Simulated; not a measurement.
# C5H4FNO: results and run times by method

C5H4FNO (SMILES O=Cc1c[nH]c(F)c1) has 12 atoms, and is taken here as neutral and with spin multiplicity 1. A run at the CCSD(T)/def2-SVP level (132 basis functions) took 64 s, on 2 threads of an Arm Neoverse V1. Every run below took under five minutes.

Neighbour distances include: C–F 1.32 Å, C–O 1.21 Å, C–N 1.37 Å, C–C 1.37 to 1.46 Å. Single points, run with an electronic-structure code. Each run used 2 threads of an Arm Neoverse V1.
- MP2 (def2-TZVPP, 304 functions; 8 frozen orbitals): 17 s; energy −422.01141 hartree, correlation energy −1.45612 hartree
- CCSD(T) (def2-SVP, 132 functions; 8 frozen orbitals): 64 s; energy −421.31081 hartree, correlation energy −1.24468 hartree

No cost ratio is given, since the runs differ in settings.

Another geometry was used too. Neighbour distances include: C–F 1.33 Å, C–O 1.21 Å, C–N 1.35 to 1.36 Å, C–C 1.36 to 1.45 Å. Single point, computed with an electronic-structure code. Settings: def2-SVP (132 functions); no search from other starts. r²SCAN-D4 took 3.9 s on 2 threads of an Arm Neoverse V1. Result: energy −422.20089 hartree, HOMO–LUMO gap 3.97 eV.

The CCSD(T)/def2-SVP run was launched with `dft run input.yaml --threads 2 --pin off --max-ram 5220MiB --events-out events.jsonl --progress --plain --runs-dir runs`.

Times are wall-clock times, each measured once on a host shared with other jobs, which makes it rough. The program was a development build of December 2026, and later builds may differ in speed. Unless noted, its times include a search for a lower state from other starts. Results belong to these settings; their convergence is not shown here.
